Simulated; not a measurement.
# The cost of calculations on C3H10NO

C3H10NO (SMILES CO[NH+](C)C) has 15 atoms, and is taken here with a charge of +1 and with spin multiplicity 1. A run at the r²SCAN-D4/def2-SVP level (120 basis functions) finished in 7.2 s, on 2 threads of an AMD EPYC (Zen 3). Every run below took under ten seconds.

Neighbour distances include: N–O 1.41 Å, C–O 1.42 Å, C–N 1.47 Å, N–H 1.03 Å. Single points, computed with an electronic-structure code. Hardware for each run: 2 threads of an AMD EPYC (Zen 3).
- r²SCAN-D4 (def2-SVP, 120 functions; no search from other starts): 7.2 s; energy −249.66202 hartree
- HF (STO-3G, 35 functions): 1.3 s; energy −245.42502 hartree

No ratio is drawn from the two times, since the runs differ in settings.

The r²SCAN-D4/def2-SVP run was launched with `dft run input.yaml --threads 2 --pin off --max-ram 4350MiB --events-out events.jsonl --progress --plain --runs-dir runs`.

Times are wall-clock times, each measured once on a host shared with other jobs, which makes it rough. The program was a development build of December 2026, and later builds may differ in speed. Unless noted, its times include a search for a lower state from other starts. The results hold for the settings shown, and need not be converged.
